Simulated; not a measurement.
# CH4FGe: results and run times by method

CH4FGe (SMILES [CH3][GeH-][F]) has 7 atoms, and is taken here with a charge of −1 and with spin multiplicity 1. A run at the CCSD(T)/def2-SVPD level (113 basis functions) needed 9.3 s, on 2 threads of an Arm Neoverse V2. Every run below took under ten seconds.

Neighbour distances: Ge–F 1.88 Å, Ge–C 2.05 Å, Ge–H 1.63 Å, C–H 1.10 to 1.11 Å. Single points, computed with an electronic-structure code. Each run used 2 threads of an Arm Neoverse V2.
- PBE0 (def2-TZVPD, 167 functions; also forces): 2.7 s; energy −2217.07052 hartree, HOMO–LUMO gap 4.47 eV
- MP2 (def2-TZVPPD, 199 functions; 11 frozen orbitals): 2.5 s; energy −2215.80508 hartree, correlation energy −0.70808 hartree
- CCSD(T) (def2-SVPD, 113 functions; 11 frozen orbitals): 9.3 s; energy −2215.31161 hartree, correlation energy −0.64174 hartree

No ratio to PBE0/def2-TZVPD is drawn for MP2/def2-TZVPPD or CCSD(T)/def2-SVPD, since the runs differ in settings.

The CCSD(T)/def2-SVPD run was launched with `dft run input.yaml --threads 2 --pin off --max-ram 4350MiB --events-out events.jsonl --progress --plain --runs-dir runs`.

Times are wall-clock times, each measured once on a shared host, where other jobs can slow it. The times of the program are those of a development build of December 2026. Unless noted, its times include a search for a lower state from other starts. The results hold for the settings shown, and need not be converged.
